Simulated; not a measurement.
The cost of calculations on Al2NH4

Al2NH4 has 7 atoms, and is taken here as neutral and with spin multiplicity 2. A run at the CCSD(T)/def2-TZVPP level (171 basis functions) took 67 s, on 2 threads of an Arm Neoverse V1.

Neighbour distances: Al–Al 2.58 Å, Al–N 1.77 Å, Al–H 1.59 to 1.61 Å, N–H 1.01 Å. Single points, run with an electronic-structure code. Settings: def2-TZVPP (171 functions); unrestricted. Each run used 2 threads of an Arm Neoverse V1.

Method     Energy (hartree)  Correlation energy (hartree)  Wall time  Notes
PBE-D4     −541.69127        –                             3.7 s
r²SCAN-D4  −541.94620        –                             10 s
B3LYP-D4   −542.09051        –                             5.0 s
PBE0-D4    −541.74082        –                             5.5 s
ωB97M-V    −541.96230        –                             18 s
CCSD(T)    −541.04699        −0.40074                      67 s       11 frozen orbitals

No ratio to PBE-D4 is drawn for the higher levels, because of different settings or searches for a lower state.

The CCSD(T) run was launched with:
    dft run in.yaml --threads 2 --pin off --events-out ev --progress --plain --max-ram 4352MiB

Each time is the wall time of a single run on a host shared with other jobs, which makes it rough. The program was a development build of December 2026, and later builds may differ in speed. Unless noted, its times include a search for a lower state from other starts. The results hold for the settings shown, and need not be converged.
